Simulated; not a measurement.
# What PBE and HSE06 cost for NbMo17S35

The system is a supercell of composition NbMo17S35. A run at the HSE06 level (53 atoms, 1×1×1 shifted k mesh) finished in 79 s, on one NVIDIA H100 GPU and 2 threads of an AMD EPYC 7R13 (Zen 3), building on an earlier run. Every run below took under five minutes.

Cell: 53 atoms, edges of 9.367, 9.367 and 12.083 Å, angles of 90°, 90° and 120°, 17.32 Å³ per atom. Single points with forces, computed with an electronic-structure code. Settings: a 1×1×1 shifted k mesh; spin-polarised; total moment held. Each run used one NVIDIA H100 GPU and 2 threads of an AMD EPYC 7R13 (Zen 3).
- PBE (plane waves to 550 eV with PAW (an earlier set)): 7.1 s; gap 0.17 eV, largest force 0.018 eV/Å, net moment 1.00 μB
- r²SCAN (plane waves to 500 eV with PAW (an earlier set)): 22 s; gap 0.28 eV, largest force 0.235 eV/Å, net moment 1.00 μB
- HSE06 (plane waves to 420 eV with PAW (an earlier set); started from an earlier run; also populations, field gradients and analysis of states): 79 s; largest force 0.614 eV/Å

No ratio to PBE is drawn for r²SCAN or HSE06, since the runs differ in settings. At one k point in this cell, the results of HSE06 may be off.

Times are wall-clock times, each measured once on a shared host, where other jobs can slow it. Other jobs may have used the GPU too. The program was a development build of December 2026, and later builds may differ in speed. With spin, its times can include a search for a lower state. Gaps lie between the cell's highest filled and lowest empty level on the k mesh. The 1×1×1 mesh is coarse, and a denser one would cost more. The results hold for the settings shown, and need not be converged.
